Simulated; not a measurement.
# The cost of calculations on AlO2

AlO2 has 3 atoms, and is taken here as neutral and with spin multiplicity 4, which need not be its ground state. A run at the CCSDT(Q)/cc-pVTZ level (94 basis functions) needed 1.7 min, on one NVIDIA H100 GPU and 2 threads of an AMD EPYC 7R13 (Zen 3). Every run below took under five minutes.

Neighbour distances: Al–O 1.65 Å. Single points, run with an electronic-structure code. Settings: unrestricted.

| Method | Basis | Energy (hartree) | Correlation energy (hartree) | Wall time | Hardware | Notes |
| --- | --- | --- | --- | --- | --- | --- |
| PBE | cc-pVTZ (94 functions) | −392.47710 | – | 23 s | 1 × NVIDIA H100 + 2 threads, AMD EPYC 7R13 (Zen 3) |  |
| r²SCAN | cc-pVTZ (94 functions) | −392.67791 | – | 18 s | 1 × NVIDIA H100 + 2 threads, AMD EPYC 7R13 (Zen 3) |  |
| HF | cc-pVTZ (94 functions) | −391.61472 | – | 5.5 s | 1 thread, AMD EPYC 7R13 (Zen 3) |  |
| B3LYP | cc-pVTZ (94 functions) | −392.79370 | – | 12 s | 1 × NVIDIA H100 + 2 threads, AMD EPYC 7R13 (Zen 3) |  |
| PBE0 | cc-pVTZ (94 functions) | −392.49886 | – | 11 s | 1 × NVIDIA H100 + 2 threads, AMD EPYC 7R13 (Zen 3) |  |
| ωB97M-V | cc-pVTZ (94 functions) | −392.72051 | – | 8.0 s | 1 × NVIDIA H100 + 2 threads, AMD EPYC 7R13 (Zen 3) |  |
| B2PLYP | cc-pVTZ (94 functions) | −392.56437 | – | 5.0 s | 1 × NVIDIA H100 + 2 threads, AMD EPYC 7R13 (Zen 3) | 7 frozen orbitals |
| MP2 | cc-pVDZ (46 functions) | −391.86619 | −0.33236 | 6.5 s | 1 thread, Arm Neoverse V1 | no frozen orbitals |
| RPA@PBE | cc-pVTZ (94 functions) | −392.30586 | −0.75882 | 12 s | 1 × NVIDIA H100 + 2 threads, AMD EPYC 7R13 (Zen 3) | 7 frozen orbitals |
| CCSD(T) | cc-pVTZ (94 functions) | −392.08099 | −0.46627 | 35 s | 1 × NVIDIA H100 + 2 threads, AMD EPYC 7R13 (Zen 3) | 7 frozen orbitals |
| CCSD(T) | def2-QZVPP (184 functions) | −392.13912 | −0.50131 | 4.6 min | 4 threads, Arm Neoverse N1 | 7 frozen orbitals |
| CCSDT(Q) | cc-pVTZ (94 functions) | −392.08300 | −0.46828 | 1.7 min | 1 × NVIDIA H100 + 2 threads, AMD EPYC 7R13 (Zen 3) | 7 frozen orbitals |

No ratio to PBE/cc-pVTZ is drawn for the higher levels, because of different hardware or settings or searches for a lower state. CCSDT(Q)/cc-pVTZ lies 2.01 millihartree below CCSD(T)/cc-pVTZ.

Another geometry was used too. Neighbour distances: Al–O 1.75 to 1.76 Å. The geometry need not be a minimum. Single points, computed with an electronic-structure code. Settings: cc-pVDZ (46 functions). Hardware for each run: 1 thread of an Arm Neoverse V1.

| Method | Energy (hartree) | Wall time | Notes |
| --- | --- | --- | --- |
| PBE | −392.46416 | 11 s | unrestricted |
| SC-NEVPT2(3,5) | −391.92545 | 12 s | frozen core; restricted open-shell |

No ratio is drawn from the two times, since the runs differ in settings.

The CCSDT(Q)/cc-pVTZ run was launched with `dft run in.yaml --threads 2 --pin off --events-out ev --progress --plain --max-ram 15360MiB --backend cuda --devices 0, --max-vram 18GiB`.

Times are wall-clock times, each measured once on a shared host, where other jobs can slow it. Other jobs may have used the GPU too. The program was a development build of December 2026, and later builds may differ in speed. Unless noted, its times include a search for a lower state from other starts. The results hold for the settings shown, and need not be converged.
